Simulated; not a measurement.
# C3H7BGe at 3 levels of theory: results, times and hardware

C3H7BGe (SMILES CC#C[BH][GeH3]) has 12 atoms, and is taken here as neutral and with spin multiplicity 1. A run at the CCSD(T)/def2-SVP level (123 basis functions) took 20 s, on 2 threads of an Intel Xeon Platinum 8488C (Sapphire Rapids).

Neighbour distances include: B–Ge 2.06 Å, C–C 1.23 to 1.45 Å, B–C 1.49 Å, Ge–H 1.54 Å. Single points, run with an electronic-structure code. Each one ran with 2 threads of an Intel Xeon Platinum 8488C (Sapphire Rapids).

| Method | Basis | Energy (hartree) | Correlation energy (hartree) | Wall time | Notes |
| --- | --- | --- | --- | --- | --- |
| MP2 | def2-TZVPP (270 functions) | −2218.54528 | −0.83334 | 9.6 s | 13 frozen orbitals |
| CCSD(T) | def2-SVP (123 functions) | −2218.07285 | −0.77997 | 20 s | 13 frozen orbitals |

No cost ratio is given, since the runs differ in settings.

Another geometry was used too. Neighbour distances include: B–Ge 2.01 Å, C–C 1.21 to 1.44 Å, B–C 1.48 Å, Ge–H 1.50 Å. Single point, run with an electronic-structure code. Settings: def2-SVP (123 functions); no search from other starts. r²SCAN-D4 took 1.6 s on 2 threads of an Intel Xeon Platinum 8488C (Sapphire Rapids). Result: energy −2219.83552 hartree.

The CCSD(T)/def2-SVP run was launched with `dft run input.yaml --threads 2 --pin off --max-ram 4350MiB --events-out events.jsonl --progress --plain --runs-dir runs`.

Times are wall-clock times, each measured once on a host shared with other jobs, which makes it rough. The times of the program are those of a development build of December 2026. Unless noted, its times include a search for a lower state from other starts. Results belong to these settings; their convergence is not shown here.
